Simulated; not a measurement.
GeSOF2: results and run times by method

GeSOF2 (SMILES O=[S](F)#[Ge][F]) has 5 atoms, and is taken here as neutral and with spin multiplicity 1. A run at the r²SCAN-D4/def2-SVP level (92 basis functions) took 2.7 s, on 1 thread of an Arm Neoverse V1.

Neighbour distances: Ge–S 2.39 Å, Ge–F 1.82 Å, S–F 1.91 Å, S–O 1.45 Å. Single points, computed with an electronic-structure code. Each one ran with 1 thread of an Arm Neoverse V1.

Method     Basis                    Energy (hartree)  Wall time  Notes
r²SCAN-D4  def2-SVP (92 functions)  −2749.33662       2.7 s      no search from other starts
HF         STO-3G (42 functions)    −2714.63049       0.46 s

No ratio is drawn from the two times, since the runs differ in settings.

The r²SCAN-D4/def2-SVP run was launched with:
    dft run input.yaml --threads 1 --pin off --max-ram 2610MiB --events-out events.jsonl --progress --plain --runs-dir runs

Each time is the wall time of a single run on a shared host, where other jobs can slow it. The times of the program are those of a development build of December 2026. Unless noted, its times include a search for a lower state from other starts. The results hold for the settings shown, and need not be converged.
